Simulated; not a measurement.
# How long does r²SCAN take for Mg2Sc?

The system is a crystal of composition Mg2Sc. A relaxation of cell and atoms at the r²SCAN level (6 atoms, 12×12×6 k mesh) took 9.0 min, on 1 thread of an Arm Neoverse V1. Every run below took under ten minutes.

Starting cell: 6 atoms, space group C2/m, edges of 6.129, 6.129 and 7.660 Å, angles of 104.2°, 104.2° and 30.2°, 23.34 Å³ per atom. Relaxations of cell and atoms, computed with an electronic-structure code. Settings: a 12×12×6 k mesh; no spin polarisation.

| Method | Basis | Relaxed volume (Å³/atom) | Gap (eV) | Wall time | Hardware |
| --- | --- | --- | --- | --- | --- |
| PBE | PAW, 420 eV | 23.57 | none | 3.6 min | 1 thread, Intel Xeon Platinum 8488C (Sapphire Rapids) |
| r²SCAN | PAW, 500 eV | 23.43 | none | 9.0 min | 1 thread, Arm Neoverse V1 |

No ratio is drawn from the two times, since the runs differ in hardware and settings.

The r²SCAN run was launched with `dft run input.yaml --threads 1 --pin off --max-ram 3072MiB --backend cpu --events-out ev --progress --plain --runs-dir out`.

Times are wall-clock times, each measured once on a shared host, where other jobs can slow it. The times of the program are those of a development build of December 2026. The results hold for the settings shown, and need not be converged.
